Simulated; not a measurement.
# What PBE and r²SCAN cost for ZrTi3N4

The system is a crystal of composition ZrTi3N4. A run at the r²SCAN level (8 atoms, 12×12×6 k mesh) needed 30 s, on 4 threads of an Intel Xeon 6975P-C (Granite Rapids). Every run below took under a minute.

Cell: 8 atoms, space group P4/mmm, edges of 3.085, 3.085 and 8.689 Å, angles of 90°, 10.33 Å³ per atom. Single points with forces and stress, computed with an electronic-structure code. Settings: no spin polarisation. Hardware for each run: 4 threads of an Intel Xeon 6975P-C (Granite Rapids).

| Method | Basis | k mesh | Gap (eV) | Pressure (GPa) | Largest force (eV/Å) | Wall time | Notes |
| --- | --- | --- | --- | --- | --- | --- | --- |
| PBE | PAW, 420 eV | 6×6×2 | none | 0.0 | 0.034 | 1.6 s |  |
| r²SCAN | PAW, 500 eV | 12×12×6 | none | −2.5 | 0.095 | 30 s | also bands on a path, DOS, Bader charges, populations and fields on a grid |

No cost ratio is given, since the runs differ in settings.

The r²SCAN run was launched with `dft run input.yaml --threads 4 --pin off --max-ram 8192MiB --backend cpu --events-out ev --progress --plain --runs-dir out`.

Times are wall-clock times, each measured once on a host shared with other jobs, which makes it rough. The program was a development build of December 2026, and later builds may differ in speed. The results hold for the settings shown, and need not be converged.
